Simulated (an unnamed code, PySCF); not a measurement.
# The cost of calculations on CH6ClFGe2

CH6ClFGe2 (SMILES [CH3][Ge]([F])([Cl])[GeH3]) has 11 atoms, and is taken here as neutral and with spin multiplicity 1. An NMR calculation at the PBE0/pcSseg-1 level (170 basis functions) needed 34 s in PySCF, on 1 thread of an Arm Neoverse V1.

Neighbour distances include: Ge–Ge 2.42 Å, Ge–Cl 2.17 Å, Ge–F 1.75 Å, Ge–C 1.93 Å. NMR calculation with field gradients and fields on a grid, run with PySCF 2.14.0 (with in-house routines). Settings: pcSseg-1 (170 functions); density fitting. PBE0 took 34 s on 1 thread of an Arm Neoverse V1. Result: mean C shielding 173.5 ppm, mean H shielding 28.86 ppm, HOMO–LUMO gap 7.95 eV.

Neighbour distances at the start include: Ge–Ge 2.40 Å, Ge–Cl 2.22 Å, Ge–F 1.68 Å, Ge–C 1.96 Å. Geometry optimisation, run with the unnamed code. Settings: def2-SVP (140 functions); HF. Result: energy −4750.35188 hartree, dipole 3.31 D.

Each time is the wall time of a single run on a shared host, where other jobs can slow it. The results hold for the settings shown, and need not be converged.
